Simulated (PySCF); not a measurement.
# The cost of calculations on C5H6F3N

C5H6F3N (SMILES [H]N=C(CC=C)C(F)(F)F) has 15 atoms, and is taken here as neutral and with spin multiplicity 1. An NMR calculation at the PBE0/pcSseg-1 level (183 basis functions) took 24 s in PySCF, on 1 thread of an Arm Neoverse V2. Every run below took under a minute.

Neighbour distances include: C–F 1.34 Å, C–N 1.25 Å, C–C 1.32 to 1.54 Å, N–H 1.02 Å. NMR calculations with field gradients, run with PySCF 2.14.0 (with in-house routines). Settings: pcSseg-1 (183 functions); density fitting. Each run used 1 thread of an Arm Neoverse V2.
- BHandHLYP: 23 s; mean C shielding 64.6 ppm, mean H shielding 25.98 ppm, HOMO–LUMO gap 8.93 eV
- PBE0: 24 s; mean C shielding 64.3 ppm, mean H shielding 25.73 ppm, HOMO–LUMO gap 6.66 eV

No cost ratio is given, since the runs differ in settings.

Times are wall-clock times, each measured once on a host shared with other jobs, which makes it rough. The results hold for the settings shown, and need not be converged.
